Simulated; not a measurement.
# What PBE and CCSD(T) cost for C3H4Mg

C3H4Mg has 8 atoms, and is taken here as neutral and with spin multiplicity 1. A run at the CCSD(T)/def2-TZVPP level (181 basis functions) needed 56 s, on 2 threads of an AMD EPYC 9B14. Every run below took under a minute.

Neighbour distances: Mg–C 2.10 to 2.17 Å, C–C 1.29 to 1.33 Å, Mg–H 2.03 to 2.08 Å, C–H 1.08 Å. Single points, computed with an electronic-structure code. Settings: def2-TZVPP (181 functions). Hardware for each run: 2 threads of an AMD EPYC 9B14.
- PBE-D4: 1.8 s; energy −316.38573 hartree
- r²SCAN-D4: 3.4 s; energy −316.56233 hartree
- B3LYP-D4: 2.0 s; energy −316.69099 hartree
- PBE0-D4: 1.8 s; energy −316.40240 hartree, HOMO–LUMO gap 2.07 eV
- ωB97M-V: 6.5 s; energy −316.57846 hartree
- CCSD(T) (4 frozen orbitals): 56 s; energy −316.13441 hartree, correlation energy −0.77720 hartree

With matching settings and hardware, r²SCAN-D4 took about 1.9 times as long as PBE-D4, ωB97M-V about 3.7 times and CCSD(T) about 32 times.

The CCSD(T) run was launched with `dft run in.yaml --threads 2 --pin off --events-out ev --progress --plain --max-ram 4352MiB`.

Times are wall-clock times, each measured once on a shared host, where other jobs can slow it. The program was a development build of December 2026, and later builds may differ in speed. Unless noted, its times include a search for a lower state from other starts. Results belong to these settings; their convergence is not shown here.
